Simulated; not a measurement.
# Timings for CuN2: PBE, CCSDT(Q) and more

CuN2 has 3 atoms, and is taken here with a charge of +1 and with spin multiplicity 3, which need not be its ground state. A run at the CCSDT(Q)/def2-SVP level (59 basis functions) finished in 12 s, on one NVIDIA H100 GPU and 2 threads of an AMD EPYC 7R13 (Zen 3).

Neighbour distances: Cu–N 2.17 Å, N–N 1.09 Å. The geometry need not be a minimum. Single points, run with an electronic-structure code. Settings: def2-SVP (59 functions).

| Method | Energy (hartree) | Correlation energy (hartree) | Wall time | Hardware | Notes |
| --- | --- | --- | --- | --- | --- |
| PBE | −1748.93056 | – | 10 s | 1 thread, AMD EPYC 7R13 (Zen 3) | unrestricted |
| revPBE | −1749.17618 | – | 11 s | 1 thread, AMD EPYC 7R13 (Zen 3) | unrestricted |
| r²SCAN | −1749.23361 | – | 25 s | 1 thread, AMD EPYC 7R13 (Zen 3) | unrestricted; also forces |
| HF | −1747.27238 | – | 2.7 s | 1 thread, AMD EPYC 7R13 (Zen 3) | unrestricted |
| B3LYP | −1749.35527 | – | 7.5 s | 1 thread, AMD EPYC 7R13 (Zen 3) | unrestricted |
| PBE0 | −1748.94768 | – | 6.5 s | 1 thread, AMD EPYC 7R13 (Zen 3) | unrestricted; also forces |
| ωB97M-V | −1749.19902 | – | 15 s | 1 thread, AMD EPYC 7R13 (Zen 3) | unrestricted; also forces |
| B2PLYP | −1748.88933 | – | 8.5 s | 1 thread, AMD EPYC 7R13 (Zen 3) | 11 frozen orbitals; unrestricted |
| RPA@PBE | −1747.97382 | −0.78197 | 13 s | 1 thread, AMD EPYC 7R13 (Zen 3) | 11 frozen orbitals; unrestricted |
| MRCISD+Q(4,4) | −1747.76688 | – | 10 s | 1 × NVIDIA H100 + 2 threads, AMD EPYC 7R13 (Zen 3) | frozen core; restricted open-shell |
| CCSD(T) | −1747.78319 | −0.51080 | 30 s | 1 thread, AMD EPYC 7R13 (Zen 3) | 11 frozen orbitals; unrestricted; also forces |
| CCSDT(Q) | −1747.78407 | −0.51168 | 12 s | 1 × NVIDIA H100 + 2 threads, AMD EPYC 7R13 (Zen 3) | 11 frozen orbitals; unrestricted |

No ratio to PBE is drawn for the higher levels, because of different hardware or settings or searches for a lower state. CCSDT(Q) lies 0.88 millihartree below CCSD(T).

The CCSDT(Q) run was launched with `dft run in.yaml --threads 2 --pin off --events-out ev --progress --plain --max-ram 24576MiB --backend cuda --devices 0, --max-vram 18GiB`.

Each time is the wall time of a single run on a shared host, where other jobs can slow it. Other jobs may have used the GPU too. The times of the program are those of a development build of December 2026. Unless noted, its times include a search for a lower state from other starts. Results belong to these settings; their convergence is not shown here.
